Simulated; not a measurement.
# What PBE and CCSD(T) cost for BAsH2

BAsH2 has 4 atoms, and is taken here as neutral and with spin multiplicity 5, which need not be its ground state. A run at the CCSD(T)/def2-QZVPP level (206 basis functions) finished in 5.4 min, on 1 thread of an Arm Neoverse V1. Every run below took under ten minutes.

Neighbour distances: B–As 1.83 Å, As–H 1.50 Å. Single points, computed with an electronic-structure code.

| Method | Basis | Energy (hartree) | Correlation energy (hartree) | Wall time | Hardware | Notes |
| --- | --- | --- | --- | --- | --- | --- |
| BLYP | def2-QZVPP (206 functions) | −2261.70857 | – | 12 s | 1 thread, Arm Neoverse V1 | unrestricted |
| PBE | def2-QZVPP (206 functions) | −2261.30533 | – | 11 s | 1 thread, Arm Neoverse V1 | unrestricted |
| B97M-V | def2-QZVPP (206 functions) | −2261.28055 | – | 41 s | 1 thread, Arm Neoverse V1 | unrestricted |
| r²SCAN | def2-QZVPP (206 functions) | −2261.66959 | – | 25 s | 1 thread, Arm Neoverse V1 | unrestricted |
| HF | def2-QZVPP (206 functions) | −2259.86490 | – | 6.5 s | 1 thread, Arm Neoverse V1 | unrestricted |
| B3LYP | def2-QZVPP (206 functions) | −2261.72369 | – | 9.0 s | 1 thread, Arm Neoverse V1 | unrestricted |
| PBE0 | def2-QZVPP (206 functions) | −2261.37869 | – | 8.0 s | 1 thread, Arm Neoverse V1 | unrestricted |
| ωB97M-V | def2-QZVPP (206 functions) | −2261.52629 | – | 22 s | 1 thread, Arm Neoverse V1 | unrestricted |
| B2PLYP | def2-QZVPP (206 functions) | −2261.23372 | – | 15 s | 1 thread, Arm Neoverse V1 | 15 frozen orbitals; unrestricted |
| CCSD(T) | def2-TZVPP (107 functions) | −2260.02321 | −0.20968 | 9.5 s | 1 × NVIDIA H100 + 2 threads, AMD EPYC 7R13 (Zen 3) | 15 frozen orbitals; restricted open-shell |
| CCSD(T) | def2-QZVPP (206 functions) | −2260.08139 | −0.22128 | 5.4 min | 1 thread, Arm Neoverse V1 | 15 frozen orbitals; restricted open-shell |

No ratio to PBE/def2-QZVPP is drawn for the higher levels, because of different hardware or settings or searches for a lower state. A busy host probably lengthened the run of CCSD(T)/def2-TZVPP.

The CCSD(T)/def2-QZVPP run was launched with `dft run in.yaml --threads 1 --pin off --events-out ev --progress --plain --max-ram 2393MiB`.

Each time is the wall time of a single run on a host shared with other jobs, which makes it rough. Other jobs may have used the GPU too. The program was a development build of December 2026, and later builds may differ in speed. Unless noted, its times include a search for a lower state from other starts. Results belong to these settings; their convergence is not shown here.
